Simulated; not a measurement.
# How long does r²SCAN take for CH2GeKLiO?

CH2GeKLiO has 7 atoms, and is taken here as neutral and with spin multiplicity 1. A run at the r²SCAN-D4/def2-SVP level (103 basis functions) needed 2.6 s, on 2 threads of an Arm Neoverse V1.

Neighbour distances include: K–Ge 3.22 Å, Ge–O 2.05 Å, Ge–C 2.02 Å, Li–Ge 2.66 Å. Single points, computed with an electronic-structure code. Hardware for each run: 2 threads of an Arm Neoverse V1.
- r²SCAN-D4 (def2-SVP, 103 functions; no search from other starts): 2.6 s; energy −2798.30670 hartree
- HF (STO-3G, 48 functions): 0.38 s; energy −2764.44316 hartree

No cost ratio is given, since the runs differ in settings.

The r²SCAN-D4/def2-SVP run was launched with `dft run input.yaml --threads 2 --pin off --max-ram 4350MiB --events-out events.jsonl --progress --plain --runs-dir runs`.

Each time is the wall time of a single run on a shared host, where other jobs can slow it. The times of the program are those of a development build of December 2026. Unless noted, its times include a search for a lower state from other starts. The results hold for the settings shown, and need not be converged.
